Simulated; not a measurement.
# How long does PBE0 take for GaSiH5Cl2?

GaSiH5Cl2 has 9 atoms, and is taken here as neutral and with spin multiplicity 1. A geometry optimisation at the PBE0/def2-SVP level (111 basis functions) took 34 s, on 4 threads of an Arm Neoverse V2.

Neighbour distances at the start: Ga–Cl 2.15 Å, Ga–Si 2.35 Å, Si–H 1.49 Å, H–H 0.72 Å. No bond of normal length joins GaSiH3Cl2 and H2, which come within 2.48 Å. Geometry optimisation, run with an electronic-structure code. Settings: def2-SVP (111 functions). PBE0 took 34 s on 4 threads of an Arm Neoverse V2. Result: energy −3136.52698 hartree, dipole 2.54 D.

Neighbour distances at the start: Ga–Cl 2.17 Å, Ga–Si 2.35 Å, Si–H 1.50 Å, H–H 0.71 Å. No bond of normal length joins GaSiH3Cl2 and H2, which come within 2.64 Å. Geometry optimisation, computed with an electronic-structure code. Settings: def2-SVP (111 functions). PBE-D4 took 18 s on 2 threads of an Intel Xeon 6975P-C (Granite Rapids). Result: energy −3136.38207 hartree, dipole 2.49 D.

The PBE0 run was launched with `dft run input.yaml --threads 4 --pin off --max-ram 5120MiB --backend cpu --events-out ev --progress --plain --runs-dir out`.

Times are wall-clock times, each measured once on a shared host, where other jobs can slow it. The program was a development build of December 2026, and later builds may differ in speed. Unless noted, its times include a search for a lower state from other starts. The results hold for the settings shown, and need not be converged.
